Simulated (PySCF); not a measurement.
What CAM-B3LYP and PBE0 cost for C3H4NO

C3H4NO (SMILES CN=C=C[O-]) has 9 atoms, and is taken here with a charge of −1 and with spin multiplicity 1. A run at the PBE0-D3(BJ)/ma-def2-TZVP level (199 basis functions) finished in 17 s in PySCF, on 1 thread of an Intel Xeon at 2.5 GHz.

Neighbour distances: C–O 1.25 Å, C–N 1.27 to 1.45 Å, C–C 1.39 Å, C–H 1.11 to 1.14 Å. TDDFT calculation with polarisability, computed with PySCF 2.14.0 (with in-house routines). Settings: def2-SVPD (135 functions); density fitting. CAM-B3LYP (6 singlets) took 23 s on 1 thread of an Intel Xeon at 2.5 GHz. Result: lowest singlet excitation 2.98 eV, HOMO–LUMO gap 6.07 eV.

The geometry is the same as above. Single point, computed with PySCF 2.14.0 (with in-house routines). Settings: ma-def2-TZVP (199 functions); density fitting. PBE0-D3(BJ) took 17 s on 1 thread of an Intel Xeon at 2.5 GHz. Result: energy −246.46525 hartree, HOMO–LUMO gap 2.96 eV.

The highest filled level lies above zero in at least one run, where the extra charge is then held only by the finite basis.

Each time is the wall time of a single run on a shared host, where other jobs can slow it. Results belong to these settings; their convergence is not shown here.
